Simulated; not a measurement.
The cost of calculations on CH5AlFN

CH5AlFN has 9 atoms, and is taken here with a charge of +1 and with spin multiplicity 2. A run at the PBE0-D4/def2-SVPD level (127 basis functions) finished in 4.8 s, on 2 threads of an Intel Xeon Platinum 8488C (Sapphire Rapids). Every run below took under a minute.

Neighbour distances include: Al–F 1.68 Å, Al–C 2.08 Å, C–N 1.28 Å, Al–H 1.60 to 1.63 Å. Single points, computed with an electronic-structure code. Settings: def2-SVPD (127 functions); unrestricted. Each one ran with 2 threads of an Intel Xeon Platinum 8488C (Sapphire Rapids).

Method   Energy (hartree)  Wall time  Notes
PBE0-D4  −437.27636        4.8 s      also forces
ωB97     −437.54621        13 s

No cost ratio is given, since the runs differ in settings.

The PBE0-D4 run was launched with:
    dft run in.yaml --threads 2 --pin off --events-out ev --progress --plain --max-ram 4352MiB

Times are wall-clock times, each measured once on a shared host, where other jobs can slow it. The times of the program are those of a development build of December 2026. Unless noted, its times include a search for a lower state from other starts. The results hold for the settings shown, and need not be converged.
